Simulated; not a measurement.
# How long does r²SCAN take for C2H6Sn?

C2H6Sn has 9 atoms, and is taken here as neutral and with spin multiplicity 1. A run at the r²SCAN-D4/def2-SVP level (84 basis functions) finished in 1.7 s, on 2 threads of an Intel Xeon at 2.5 GHz (Skylake/Cascade Lake). Every run below took under ten seconds.

Neighbour distances: C–C 1.33 Å, Sn–H 1.79 Å, C–H 1.07 to 1.08 Å. No bond of normal length joins C2H4 and SnH2, which come within 2.74 Å. Single points, run with an electronic-structure code. Hardware for each run: 2 threads of an Intel Xeon at 2.5 GHz (Skylake/Cascade Lake).
- r²SCAN-D4 (def2-SVP, 84 functions; no search from other starts; core potential): 1.7 s; energy −294.01942 hartree
- HF (STO-3G, 43 functions): 0.71 s; energy −6041.46371 hartree

No ratio is drawn from the two times, since the runs differ in settings.

The r²SCAN-D4/def2-SVP run was launched with `dft run input.yaml --threads 2 --pin off --max-ram 4350MiB --events-out events.jsonl --progress --plain --runs-dir runs`.

Times are wall-clock times, each measured once on a shared host, where other jobs can slow it. The program was a development build of December 2026, and later builds may differ in speed. Unless noted, its times include a search for a lower state from other starts. The results hold for the settings shown, and need not be converged.
